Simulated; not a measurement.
Timings for Si2PH6F: LDA, CCSD(T) and more

Si2PH6F (SMILES F[SiH]([SiH3])P) has 10 atoms, and is taken here as neutral and with spin multiplicity 1. A run at the CCSD(T)/def2-TZVPP level (241 basis functions) needed 7.1 min, on 2 threads of an Arm Neoverse V2. Every run below took under ten minutes.

Neighbour distances include: Si–P 2.25 Å, Si–Si 2.34 Å, Si–F 1.61 Å, P–H 1.42 Å. Single points, computed with an electronic-structure code. Hardware for each run: 2 threads of an Arm Neoverse V2.

Method        Basis                       Energy (hartree)  Correlation energy (hartree)  HOMO–LUMO gap (eV)  Dipole (D)  Wall time  Notes
LDA           def2-TZVPP (241 functions)  −1019.65358       –                             4.86                –           1.6 s
revPBE-D4     def2-TZVPP (241 functions)  −1023.72246       –                             5.01                –           2.8 s
B97M-V        def2-TZVPP (241 functions)  −1023.65326       –                             5.45                –           15 s
r²SCAN-D4     def2-TZVPP (241 functions)  −1023.80181       –                             5.46                1.55        7.0 s      also forces
CAM-B3LYP-D4  def2-TZVPP (241 functions)  −1023.92324       –                             9.19                –           5.5 s
HSE06-D4      def2-TZVPP (241 functions)  −1023.43093       –                             6.12                –           4.8 s
PBE0-D4       def2-TZVPP (241 functions)  −1023.45622       –                             6.88                –           4.5 s
PBE-QIDH      def2-TZVPP (241 functions)  −1023.18036       –                             –                   –           8.5 s      16 frozen orbitals
MP2           def2-QZVPP (447 functions)  −1022.42025       −0.71162                      –                   –           25 s       16 frozen orbitals
RPA@PBE       def2-TZVPP (241 functions)  −1022.77072       −1.15904                      –                   –           6.5 s      16 frozen orbitals
CCSD(T)       def2-TZVPP (241 functions)  −1022.41532       −0.73955                      –                   –           7.1 min    16 frozen orbitals

At the same numerical settings on the same kind of machine, PBE-QIDH/def2-TZVPP took about 5.2 times as long as LDA/def2-TZVPP, RPA@PBE/def2-TZVPP about 3.9 times and CCSD(T)/def2-TZVPP about 260 times. No ratio to LDA/def2-TZVPP is drawn for r²SCAN-D4/def2-TZVPP or MP2/def2-QZVPP, since the runs differ in settings.

The CCSD(T)/def2-TZVPP run was launched with:
    dft run in.yaml --threads 2 --pin off --events-out ev --progress --plain --max-ram 4352MiB

Each time is the wall time of a single run on a shared host, where other jobs can slow it. The times of the program are those of a development build of December 2026. Unless noted, its times include a search for a lower state from other starts. Results belong to these settings; their convergence is not shown here.
